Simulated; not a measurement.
# Timings for LaHf31HO64: PBE, HSE06 and more

The system is a supercell of composition LaHf31HO64 with a charge of −1 per cell. A run at the HSE06 level (97 atoms, 1×1×1 k mesh) finished in 76 s, on one NVIDIA H100 GPU and 4 threads of an AMD EPYC 7R13 (Zen 3), building on an earlier run. Every run below took under five minutes.

Cell: 97 atoms, edges of 10.323, 10.425 and 10.705 Å, angles of 90°, 99.7° and 90°, 11.71 Å³ per atom. Single points with forces, run with an electronic-structure code. Settings: a 1×1×1 k mesh; spin-polarised; total moment held. Hardware for each run: one NVIDIA H100 GPU and 4 threads of an AMD EPYC 7R13 (Zen 3).
- PBE (plane waves to 420 eV with PAW (an earlier set); started from an earlier run): 4.2 s; gap 0.08 eV, largest force 0.032 eV/Å, net moment 1.00 μB
- r²SCAN (plane waves to 500 eV with PAW (an earlier set)): 7.8 s; gap 0.09 eV, largest force 0.445 eV/Å, net moment 1.00 μB
- HSE06 (plane waves to 420 eV with PAW (an earlier set); started from an earlier run; also populations, field gradients and analysis of states): 76 s; gap 0.31 eV, largest force 0.562 eV/Å, net moment 1.00 μB

No ratio to PBE is drawn for r²SCAN or HSE06, since the runs differ in settings. The gap is 0.23 eV wider with HSE06 than with PBE. At one k point in this cell, the results of HSE06 may be off.

Each time is the wall time of a single run on a shared host, where other jobs can slow it. Other jobs may have used the GPU too. The times of the program are those of a development build of December 2026. With spin, its times can include a search for a lower state. Gaps lie between the cell's highest filled and lowest empty level on the k mesh. The results hold for the settings shown, and need not be converged.
